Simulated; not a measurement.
CH5AlBNO at 11 levels of theory: results, times and hardware

CH5AlBNO (SMILES B[N]1[AlH][CH]1O) has 10 atoms, and is taken here as neutral and with spin multiplicity 1. A run at the CCSD(T)/def2-TZVPP level (236 basis functions) needed 9.6 min, on 2 threads of an Arm Neoverse V1.

Neighbour distances include: Al–N 1.77 Å, Al–C 1.91 Å, C–O 1.39 Å, C–N 1.52 Å. Single points, computed with an electronic-structure code. Each run used 2 threads of an Arm Neoverse V1.

Method        Basis                       Energy (hartree)  Correlation energy (hartree)  HOMO–LUMO gap (eV)  Dipole (D)  Wall time  Notes
BLYP-D4       def2-TZVPP (236 functions)  −438.38875        –                             3.40                –           3.3 s
revPBE-D4     def2-TZVPP (236 functions)  −438.33536        –                             3.44                –           3.3 s
B97M-V        def2-TZVPP (236 functions)  −438.34933        –                             3.83                –           15 s
r²SCAN-D4     def2-TZVPP (236 functions)  −438.29134        –                             3.91                1.86        8.0 s      also forces
CAM-B3LYP-D4  def2-TZVPP (236 functions)  −438.35167        –                             7.68                –           5.5 s
HSE06-D4      def2-TZVPP (236 functions)  −438.07133        –                             4.61                –           5.0 s
PBE0-D4       def2-TZVPP (236 functions)  −438.08794        –                             5.38                –           4.5 s
B2PLYP        def2-TZVPP (236 functions)  −438.15784        –                             –                   –           9.0 s      9 frozen orbitals
MP2           def2-QZVPP (448 functions)  −437.60641        −0.84250                      –                   –           36 s       9 frozen orbitals
RPA@PBE       def2-TZVPP (236 functions)  −437.97554        −1.28634                      –                   –           11 s       9 frozen orbitals
CCSD(T)       def2-TZVPP (236 functions)  −437.59831        −0.85076                      –                   –           9.6 min    9 frozen orbitals

On like hardware and at like settings, B2PLYP/def2-TZVPP took about 2.7 times as long as BLYP-D4/def2-TZVPP, RPA@PBE/def2-TZVPP about 3.2 times and CCSD(T)/def2-TZVPP about 170 times. No ratio to BLYP-D4/def2-TZVPP is drawn for r²SCAN-D4/def2-TZVPP or MP2/def2-QZVPP, since the runs differ in settings.

The CCSD(T)/def2-TZVPP run was launched with:
    dft run in.yaml --threads 2 --pin off --events-out ev --progress --plain --max-ram 4352MiB

Times are wall-clock times, each measured once on a shared host, where other jobs can slow it. The program was a development build of December 2026, and later builds may differ in speed. Unless noted, its times include a search for a lower state from other starts. The results hold for the settings shown, and need not be converged.
